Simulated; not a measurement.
# Timings for Si3H10O2: PBE and PBE0

Si3H10O2 has 15 atoms, and is taken here as neutral and with spin multiplicity 1. A geometry optimisation at the PBE0/def2-SVP level (132 basis functions) finished in 36 s, on 4 threads of an Arm Neoverse N1. Every run below took under a minute.

Neighbour distances at the start: Si–Si 2.26 Å, Si–O 1.69 Å, Si–H 1.49 to 1.50 Å, O–H 0.96 to 0.98 Å. No bond of normal length joins Si2H6O and SiH4O, which come within 2.07 Å. Geometry optimisation, run with an electronic-structure code. Settings: def2-SVP (132 functions). PBE0 took 36 s on 4 threads of an Arm Neoverse N1. Result: energy −1024.05598 hartree, dipole 0.63 D.

Neighbour distances at the start: Si–Si 2.26 Å, Si–O 1.68 to 1.70 Å, Si–H 1.49 to 1.52 Å, O–H 0.98 to 0.99 Å. No bond of normal length joins Si2H6O and SiH4O, which come within 1.84 Å. Geometry optimisation, computed with an electronic-structure code. Settings: 6-31G* (107 functions). PBE took 36 s on 2 threads of an AMD EPYC 9R14 (Zen 4). Result: energy −1024.28885 hartree, dipole 2.70 D.

The PBE0/def2-SVP run was launched with `dft run input.yaml --threads 4 --pin off --max-ram 5120MiB --backend cpu --events-out ev --progress --plain --runs-dir out`.

Each time is the wall time of a single run on a shared host, where other jobs can slow it. The times of the program are those of a development build of December 2026. Unless noted, its times include a search for a lower state from other starts. The results hold for the settings shown, and need not be converged.
